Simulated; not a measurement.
# Timings for SiH2TeO: PBE and PBE0

SiH2TeO has 5 atoms, and is taken here as neutral and with spin multiplicity 1. A geometry optimisation at the PBE0-D4/def2-TZVP level (130 basis functions) needed 1.8 min, on 2 threads of an Arm Neoverse V1.

Neighbour distances at the start: Si–Te 2.61 Å, Te–O 1.87 Å, Te–H 1.73 Å, Si–H 1.55 Å. Geometry optimisation, run with an electronic-structure code. Settings: def2-TZVP (130 functions); core potential. PBE0-D4 took 1.8 min on 2 threads of an Arm Neoverse V1. Result: energy −633.71882 hartree, dipole 4.41 D.

Neighbour distances at the start: Si–Te 2.49 Å, Te–O 2.04 Å, Te–H 1.69 Å, Si–H 1.42 Å. Geometry optimisation, run with an electronic-structure code. Settings: def2-SVP (68 functions); core potential. PBE-D4 took 16 s on 2 threads of an Arm Neoverse V1. Result: energy −633.42181 hartree, dipole 3.26 D.

The PBE0-D4/def2-TZVP run was launched with `dft run in.yaml --threads 2 --pin off --events-out ev --progress --plain --max-ram 4352MiB`.

Times are wall-clock times, each measured once on a shared host, where other jobs can slow it. The program was a development build of December 2026, and later builds may differ in speed. Unless noted, its times include a search for a lower state from other starts. Results belong to these settings; their convergence is not shown here.
